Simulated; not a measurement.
CH5MgO at 6 levels of theory: results, times and hardware

CH5MgO has 8 atoms, and is taken here with a charge of +1 and with spin multiplicity 1. A run at the CCSD(T)/def2-TZVPP level (164 basis functions) finished in 38 s, on 2 threads of an Arm Neoverse V1. Every run below took under a minute.

Neighbour distances include: Mg–C 2.20 Å, C–O 1.37 Å, O–H 0.96 Å, C–H 1.09 Å. No bond of normal length joins CH3MgO and H2, which come within 2.40 Å. Single points, computed with an electronic-structure code. Settings: def2-TZVPP (164 functions). Each one ran with 2 threads of an Arm Neoverse V1.

Method     Energy (hartree)  Correlation energy (hartree)  HOMO–LUMO gap (eV)  Wall time  Notes
PBE-D4     −315.88953        –                             –                   1.5 s
r²SCAN-D4  −316.05124        –                             –                   3.0 s
B3LYP-D4   −316.17973        –                             –                   1.9 s
PBE0-D4    −315.90658        –                             3.70                1.6 s
ωB97M-V    −316.07156        –                             –                   6.0 s
CCSD(T)    −315.66521        −0.68247                      –                   38 s       3 frozen orbitals

With matching settings and hardware, r²SCAN-D4 took about 2.0 times as long as PBE-D4, ωB97M-V about 4.0 times and CCSD(T) about 25 times.

The CCSD(T) run was launched with:
    dft run in.yaml --threads 2 --pin off --events-out ev --progress --plain --max-ram 4352MiB

Each time is the wall time of a single run on a host shared with other jobs, which makes it rough. The times of the program are those of a development build of December 2026. Unless noted, its times include a search for a lower state from other starts. The results hold for the settings shown, and need not be converged.
